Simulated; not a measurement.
Sr4Te4 at 6 levels of theory: results, times and hardware

Sr4Te4 has 8 atoms, and is taken here with a charge of +1 and with spin multiplicity 2. A run at the RPA@PBE/def2-SVP level (196 basis functions) took 52 s, on 4 threads of an Arm Neoverse N1, building on an earlier run. Every run below took under five minutes.

Neighbour distances: Sr–Te 3.11 to 3.28 Å, Sr–Sr 4.03 to 4.26 Å. Single points, run with an electronic-structure code. Settings: unrestricted; no search from other starts; core potential; started from an earlier run. Hardware for each run: 4 threads of an Arm Neoverse N1.

Method     Basis                      Energy (hartree)  Correlation energy (hartree)  Wall time  Notes
PBE-D4     def2-SVP (196 functions)   −1195.21441       –                             23 s
r²SCAN-D4  def2-TZVP (332 functions)  −1195.80178       –                             87 s
PBE0-D4    def2-SVP (196 functions)   −1195.28039       –                             37 s
PBE-QIDH   def2-TZVP (332 functions)  −1194.47811       –                             2.3 min    16 frozen orbitals
MP2        def2-SVP (196 functions)   −1190.57793       −0.80354                      31 s       16 frozen orbitals
RPA@PBE    def2-SVP (196 functions)   −1190.94598       −1.24977                      52 s       16 frozen orbitals

No ratio to PBE-D4/def2-SVP is drawn for the higher levels, because of different settings or a start from an earlier run.

The RPA@PBE/def2-SVP run was launched with:
    dft run in.yaml --threads 4 --pin off --events-out ev --progress --plain --max-ram 6963MiB

Each time is the wall time of a single run on a host shared with other jobs, which makes it rough. The times of the program are those of a development build of December 2026. The results hold for the settings shown, and need not be converged.
